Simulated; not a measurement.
Timings for C3H5FGeN2: r²SCAN, CCSD(T) and more

C3H5FGeN2 (SMILES Fc1c[c]([GeH3])[nH]n1) has 12 atoms, and is taken here as neutral and with spin multiplicity 1. A run at the CCSD(T)/def2-SVP level (141 basis functions) needed 96 s, on 2 threads of an Intel Xeon at 2.5 GHz (Skylake/Cascade Lake). Every run below took under five minutes.

Neighbour distances include: Ge–C 1.94 Å, C–F 1.32 Å, N–N 1.33 Å, C–N 1.31 to 1.36 Å. Single points, computed with an electronic-structure code. Each run used 2 threads of an Intel Xeon at 2.5 GHz (Skylake/Cascade Lake).

Method   Basis                       Energy (hartree)  Correlation energy (hartree)  Wall time  Notes
MP2      def2-TZVPP (304 functions)  −2401.68246       −1.38107                      35 s       15 frozen orbitals
CCSD(T)  def2-SVP (141 functions)    −2400.85650       −1.19885                      96 s       15 frozen orbitals

No cost ratio is given, since the runs differ in settings.

Another geometry was used too. Neighbour distances include: Ge–C 1.93 Å, C–F 1.33 Å, N–N 1.33 Å, C–N 1.32 to 1.35 Å. Single point, computed with an electronic-structure code. Settings: def2-SVP (141 functions); no search from other starts. r²SCAN-D4 took 11 s on 2 threads of an Intel Xeon at 2.5 GHz (Skylake/Cascade Lake). Result: energy −2402.96318 hartree, HOMO–LUMO gap 5.51 eV.

The CCSD(T)/def2-SVP run was launched with:
    dft run input.yaml --threads 2 --pin off --max-ram 5220MiB --events-out events.jsonl --progress --plain --runs-dir runs

Each time is the wall time of a single run on a shared host, where other jobs can slow it. The times of the program are those of a development build of December 2026. Unless noted, its times include a search for a lower state from other starts. Results belong to these settings; their convergence is not shown here.
